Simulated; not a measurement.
# What PBE and r²SCAN cost for Au3Bi

The system is a crystal of composition Au3Bi. A run at the r²SCAN level (4 atoms, 10×10×10 k mesh) needed 39 s, on 1 thread of an Intel Xeon 6975P-C (Granite Rapids). Every run below took under a minute.

Cell: 4 atoms, space group Pm-3m, edges of 4.376 Å, angles of 90°, 20.95 Å³ per atom. Single points with forces, stress, bands on a path, DOS, Bader charges, populations and fields on a grid, run with an electronic-structure code. Settings: a 10×10×10 k mesh; no spin polarisation. Each run used 1 thread of an Intel Xeon 6975P-C (Granite Rapids).

| Method | Basis | Gap (eV) | Pressure (GPa) | Wall time |
| --- | --- | --- | --- | --- |
| PBE | PAW, 420 eV | none | 0.0 | 30 s |
| PBEsol | PAW, 420 eV | none | −6.0 | 26 s |
| r²SCAN | PAW, 500 eV | none | −2.5 | 39 s |

No ratio to PBE is drawn for r²SCAN, since the runs differ in settings.

The r²SCAN run was launched with `dft run input.yaml --threads 1 --pin off --max-ram 2048MiB --backend cpu --events-out ev --progress --plain --runs-dir out`.

Times are wall-clock times, each measured once on a shared host, where other jobs can slow it. The program was a development build of December 2026, and later builds may differ in speed. Results belong to these settings; their convergence is not shown here.
